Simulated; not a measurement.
C4H2ClNO3: results and run times by method

C4H2ClNO3 (SMILES O=C(O)c1cnc(Cl)o1) has 11 atoms, and is taken here as neutral and with spin multiplicity 1. A run at the CCSD(T)/def2-SVP level (140 basis functions) needed 32 s, on 4 threads of an Arm Neoverse V2. Every run below took under a minute.

Neighbour distances include: C–Cl 1.69 Å, C–O 1.21 to 1.37 Å, C–N 1.30 to 1.37 Å, C–C 1.37 to 1.46 Å. Single points, run with an electronic-structure code. Hardware for each run: 4 threads of an Arm Neoverse V2.

Method   Basis                       Energy (hartree)  Correlation energy (hartree)  HOMO–LUMO gap (eV)  Dipole (D)  Wall time  Notes
PBE0     def2-SVPD (212 functions)   −893.19680        –                             5.81                1.83        6.3 s      also forces
MP2      def2-TZVPP (318 functions)  −893.03635        −1.68901                      –                   –           9.0 s      13 frozen orbitals
CCSD(T)  def2-SVP (140 functions)    −892.09872        −1.42173                      –                   –           32 s       13 frozen orbitals

No ratio to PBE0/def2-SVPD is drawn for MP2/def2-TZVPP or CCSD(T)/def2-SVP, since the runs differ in settings.

Another geometry was used too. Neighbour distances include: C–Cl 1.68 Å, C–O 1.20 to 1.36 Å, C–N 1.30 to 1.36 Å, C–C 1.37 to 1.47 Å. Single point, run with an electronic-structure code. Settings: def2-SVP (140 functions); no search from other starts. r²SCAN-D4 took 1.6 s on 4 threads of an Arm Neoverse V2. Result: energy −893.53199 hartree.

The CCSD(T)/def2-SVP run was launched with:
    dft run input.yaml --threads 4 --pin off --max-ram 7830MiB --events-out events.jsonl --progress --plain --runs-dir runs

Times are wall-clock times, each measured once on a host shared with other jobs, which makes it rough. The times of the program are those of a development build of December 2026. Unless noted, its times include a search for a lower state from other starts. The results hold for the settings shown, and need not be converged.
